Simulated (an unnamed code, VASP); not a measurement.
# The cost of calculations on YPO4

The system is a crystal of composition YPO4. A relaxation of cell and atoms at the r²SCAN+rVV10 level (6 atoms, 6×6×6 k mesh) took 2.7 min in the unnamed code, on 2 threads of an Arm Neoverse N1.

Starting cell: 6 atoms, space group I4, edges of 5.051 Å, angles of 119.3°, 119.3° and 91.3°, 15.35 Å³ per atom. Relaxation of cell and atoms, computed with the unnamed code. Settings: plane waves to 500 eV with PAW; a 6×6×6 k mesh; no spin polarisation. r²SCAN+rVV10 took 2.7 min on 2 threads of an Arm Neoverse N1. Result: relaxed volume 14.90 Å³/atom, gap 0.55 eV.

The cell is the same as at the start above. Single point with forces and stress, computed with VASP 6.6.1. Settings: plane waves to 600 eV with PAW (O, P, Y_sv); a 6×6×6 k mesh; no spin polarisation; PBEsol. Result: gap 0.21 eV, pressure 0.0 GPa, largest force 0.071 eV/Å.

The r²SCAN+rVV10 run was launched with `dft run input.yaml --threads 2 --pin off --max-ram 2211MiB --backend cpu --events-out ev --progress --plain --runs-dir out`.

Times are wall-clock times, each measured once on a host shared with other jobs, which makes it rough. The unnamed code was a development build of December 2026, and later builds may differ in speed. Gaps are read on the k mesh, which can miss the band edges. Results belong to these settings; their convergence is not shown here.
